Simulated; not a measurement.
# ZrH4SO3 at 2 levels of theory: results, times and hardware

ZrH4SO3 has 9 atoms, and is taken here with a charge of +1 and with spin multiplicity 2. A run at the PBE0/def2-TZVPD level (242 basis functions) finished in 17 s, on 2 threads of an Arm Neoverse V2. Every run below took under a minute.

Neighbour distances: Zr–S 2.48 Å, Zr–O 1.91 to 1.92 Å, S–H 1.35 Å, O–H 0.95 Å. Single point, computed with an electronic-structure code. Settings: def2-TZVPP (247 functions); unrestricted; core potential. CAM-B3LYP took 11 s on 4 threads of an Arm Neoverse V1. Result: energy −673.27047 hartree.

Another geometry was used too. Neighbour distances: Zr–S 2.48 Å, Zr–O 1.91 Å, S–H 1.35 Å, O–H 0.96 Å. Single point, computed with an electronic-structure code. Settings: def2-TZVPD (242 functions); unrestricted; core potential. PBE0 took 17 s on 2 threads of an Arm Neoverse V2. Result: energy −672.96754 hartree.

The PBE0/def2-TZVPD run was launched with `dft run input.yaml --threads 2 --pin off --max-ram 5220MiB --events-out events.jsonl --progress --plain --runs-dir runs`.

Each time is the wall time of a single run on a host shared with other jobs, which makes it rough. The program was a development build of December 2026, and later builds may differ in speed. Unless noted, its times include a search for a lower state from other starts. The results hold for the settings shown, and need not be converged.
